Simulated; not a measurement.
# What HF and r²SCAN cost for MgInH2F

MgInH2F has 5 atoms, and is taken here as neutral and with spin multiplicity 1. A run at the r²SCAN-D4/def2-SVP level (68 basis functions) needed 1.4 s, on 2 threads of an Arm Neoverse V1. Every run below took under ten seconds.

Neighbour distances: Mg–In 2.75 Å, In–H 2.04 Å, F–H 0.97 Å. No bond of normal length joins HF and MgInH, which come within 2.20 Å. Single points, computed with an electronic-structure code. Each run used 2 threads of an Arm Neoverse V1.
- r²SCAN-D4 (def2-SVP, 68 functions; no search from other starts; core potential): 1.4 s; energy −491.06000 hartree
- HF (STO-3G, 43 functions): 0.30 s; energy −5978.98821 hartree

No cost ratio is given, since the runs differ in settings.

The r²SCAN-D4/def2-SVP run was launched with `dft run input.yaml --threads 2 --pin off --max-ram 4350MiB --events-out events.jsonl --progress --plain --runs-dir runs`.

Each time is the wall time of a single run on a host shared with other jobs, which makes it rough. The times of the program are those of a development build of December 2026. Unless noted, its times include a search for a lower state from other starts. The results hold for the settings shown, and need not be converged.
